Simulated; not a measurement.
# The cost of calculations on C2H10GeSn

C2H10GeSn (SMILES [CH3][GeH2][SnH2][CH3]) has 14 atoms, and is taken here as neutral and with spin multiplicity 1. A run at the CCSD(T)/def2-SVP level (136 basis functions) took 60 s, on 2 threads of an Intel Xeon at 2.5 GHz (Skylake/Cascade Lake). Every run below took under five minutes.

Neighbour distances include: Sn–Ge 2.65 Å, Sn–C 2.20 Å, Ge–C 1.99 Å, Sn–H 1.74 Å. Single points, run with an electronic-structure code. Settings: core potential. Hardware for each run: 2 threads of an Intel Xeon at 2.5 GHz (Skylake/Cascade Lake).
- PBE0 (def2-SVPD, 190 functions; also forces): 25 s; energy −2372.84329 hartree, HOMO–LUMO gap 7.28 eV, dipole 1.05 D
- MP2 (def2-TZVPP, 300 functions; 15 frozen orbitals): 28 s; energy −2371.26346 hartree, correlation energy −0.96316 hartree
- CCSD(T) (def2-SVP, 136 functions; 15 frozen orbitals): 60 s; energy −2370.66738 hartree, correlation energy −0.72939 hartree

No ratio to PBE0/def2-SVPD is drawn for MP2/def2-TZVPP or CCSD(T)/def2-SVP, since the runs differ in settings.

Another geometry was used too. Neighbour distances include: Sn–Ge 2.58 Å, Sn–C 2.17 Å, Ge–C 1.97 Å, Sn–H 1.68 Å. Single point, computed with an electronic-structure code. Settings: def2-SVP (136 functions); no search from other starts; core potential. r²SCAN-D4 took 5.1 s on 2 threads of an Intel Xeon at 2.5 GHz (Skylake/Cascade Lake). Result: energy −2373.21595 hartree.

The CCSD(T)/def2-SVP run was launched with `dft run input.yaml --threads 2 --pin off --max-ram 4350MiB --events-out events.jsonl --progress --plain --runs-dir runs`.

Times are wall-clock times, each measured once on a host shared with other jobs, which makes it rough. The times of the program are those of a development build of December 2026. Unless noted, its times include a search for a lower state from other starts. Results belong to these settings; their convergence is not shown here.
